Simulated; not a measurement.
# C2H5BO at 6 levels of theory: results, times and hardware

C2H5BO has 9 atoms, and is taken here as neutral and with spin multiplicity 1. A run at the CCSD(T)/def2-TZVPP level (194 basis functions) needed 28 s, on 2 threads of an Intel Xeon 6975P-C (Granite Rapids). Every run below took under a minute.

Neighbour distances: C–O 1.42 Å, B–C 1.38 to 1.53 Å, O–H 0.96 Å, C–H 1.09 to 1.10 Å. Single points, run with an electronic-structure code. Settings: def2-TZVPP (194 functions). Each run used 2 threads of an Intel Xeon 6975P-C (Granite Rapids).
- PBE-D4: 1.1 s; energy −179.07009 hartree
- r²SCAN-D4: 2.4 s; energy −179.19162 hartree
- B3LYP-D4: 2.4 s; energy −179.31630 hartree
- PBE0-D4: 2.1 s; energy −179.08406 hartree, HOMO–LUMO gap 5.74 eV
- ωB97M-V: 5.5 s; energy −179.21830 hartree
- CCSD(T) (4 frozen orbitals): 28 s; energy −178.91992 hartree, correlation energy −0.72501 hartree

At the same numerical settings on the same kind of machine, r²SCAN-D4 took about 2.1 times as long as PBE-D4, ωB97M-V about 4.8 times and CCSD(T) about 24 times.

The CCSD(T) run was launched with `dft run in.yaml --threads 2 --pin off --events-out ev --progress --plain --max-ram 4352MiB`.

Times are wall-clock times, each measured once on a shared host, where other jobs can slow it. The times of the program are those of a development build of December 2026. Unless noted, its times include a search for a lower state from other starts. The results hold for the settings shown, and need not be converged.
